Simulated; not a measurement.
C2H6ClGaO: results and run times by method

C2H6ClGaO has 11 atoms, and is taken here as neutral and with spin multiplicity 1. A run at the CCSD(T)/def2-TZVPP level (267 basis functions) finished in 3.2 min, on 4 threads of an Intel Xeon Platinum 8488C (Sapphire Rapids).

Neighbour distances include: Ga–Cl 2.66 Å, Ga–O 1.83 Å, C–Cl 1.81 Å, C–O 1.38 Å. Single points, computed with an electronic-structure code. Each one ran with 4 threads of an Intel Xeon Platinum 8488C (Sapphire Rapids).

Method        Basis                       Energy (hartree)  Correlation energy (hartree)  HOMO–LUMO gap (eV)  Dipole (D)  Wall time  Notes
LDA           def2-TZVPP (267 functions)  −2534.38843       –                             4.89                –           1.2 s
BLYP-D4       def2-TZVPP (267 functions)  −2540.21537       –                             4.97                –           1.8 s
B97M-V        def2-TZVPP (267 functions)  −2539.68421       –                             5.64                –           6.5 s
r²SCAN-D4     def2-TZVPP (267 functions)  −2540.06683       –                             5.61                2.49        3.7 s      also forces
CAM-B3LYP-D4  def2-TZVPP (267 functions)  −2540.26083       –                             9.68                –           3.8 s
HSE06-D4      def2-TZVPP (267 functions)  −2539.59749       –                             6.58                –           3.5 s
PBE0-D4       def2-TZVPP (267 functions)  −2539.61472       –                             7.35                –           3.0 s
PBE-QIDH      def2-TZVPP (267 functions)  −2539.16752       –                             –                   –           7.0 s      17 frozen orbitals
MP2           def2-QZVPP (510 functions)  −2538.30141       −1.31541                      –                   –           24 s       17 frozen orbitals
RPA@PBE       def2-TZVPP (267 functions)  −2538.46935       −1.62520                      –                   –           5.5 s      17 frozen orbitals
CCSD(T)       def2-TZVPP (267 functions)  −2538.01338       −1.08796                      –                   –           3.2 min    17 frozen orbitals

On like hardware and at like settings, PBE-QIDH/def2-TZVPP took about 5.8 times as long as LDA/def2-TZVPP, RPA@PBE/def2-TZVPP about 4.6 times and CCSD(T)/def2-TZVPP about 160 times. No ratio to LDA/def2-TZVPP is drawn for r²SCAN-D4/def2-TZVPP or MP2/def2-QZVPP, since the runs differ in settings.

The CCSD(T)/def2-TZVPP run was launched with:
    dft run in.yaml --threads 4 --pin off --events-out ev --progress --plain --max-ram 10444MiB

Times are wall-clock times, each measured once on a shared host, where other jobs can slow it. The times of the program are those of a development build of December 2026. Unless noted, its times include a search for a lower state from other starts. Results belong to these settings; their convergence is not shown here.
